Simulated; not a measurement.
Timings for BNH5F: PBE, CCSD(T) and more

BNH5F has 8 atoms, and is taken here as neutral and with spin multiplicity 1. A run at the CCSD(T)/def2-TZVPP level (163 basis functions) finished in 20 s, on 2 threads of an Arm Neoverse V2. Every run below took under a minute.

Neighbour distances: B–F 1.40 Å, B–N 1.66 Å, N–H 1.01 to 1.02 Å, B–H 1.22 Å. The geometry need not be a minimum. Single points, computed with an electronic-structure code. Hardware for each run: 2 threads of an Arm Neoverse V2.

Method     Basis                       Energy (hartree)  Correlation energy (hartree)  HOMO–LUMO gap (eV)  Wall time  Notes
LDA        def2-TZVPP (163 functions)  −181.18504        –                             –                   0.65 s
PBE-D4     def2-TZVPP (163 functions)  −182.38356        –                             –                   1.1 s
B97M-V     def2-TZVPP (163 functions)  −182.55781        –                             –                   5.0 s
r²SCAN-D4  def2-TZVPP (163 functions)  −182.50323        –                             –                   2.1 s
HF         STO-3G (20 functions)       −179.09599        –                             –                   0.10 s
B3LYP-D4   def2-TZVPP (163 functions)  −182.61346        –                             –                   1.5 s
PBE0-D4    def2-TZVPP (163 functions)  −182.39837        –                             7.44                1.4 s
ωB97M-V    def2-TZVPP (163 functions)  −182.52238        –                             –                   4.2 s
PBE-QIDH   def2-TZVPP (163 functions)  −182.37693        –                             –                   2.3 s      3 frozen orbitals
MP2        def2-QZVPP (321 functions)  −182.28398        −0.65157                      –                   8.0 s      3 frozen orbitals
RPA@PBE    def2-TZVPP (163 functions)  −182.56683        −0.97528                      –                   2.4 s      3 frozen orbitals
CCSD(T)    def2-TZVPP (163 functions)  −182.27134        −0.64755                      –                   20 s       3 frozen orbitals

On like hardware and at like settings, PBE-QIDH/def2-TZVPP took about 2.2 times as long as PBE-D4/def2-TZVPP, RPA@PBE/def2-TZVPP about 2.2 times and CCSD(T)/def2-TZVPP about 19 times. No ratio to PBE-D4/def2-TZVPP is drawn for MP2/def2-QZVPP, since the runs differ in settings.

The CCSD(T)/def2-TZVPP run was launched with:
    dft run in.yaml --threads 2 --pin off --events-out ev --progress --plain --max-ram 4352MiB

Each time is the wall time of a single run on a host shared with other jobs, which makes it rough. The program was a development build of December 2026, and later builds may differ in speed. Unless noted, its times include a search for a lower state from other starts. Results belong to these settings; their convergence is not shown here.
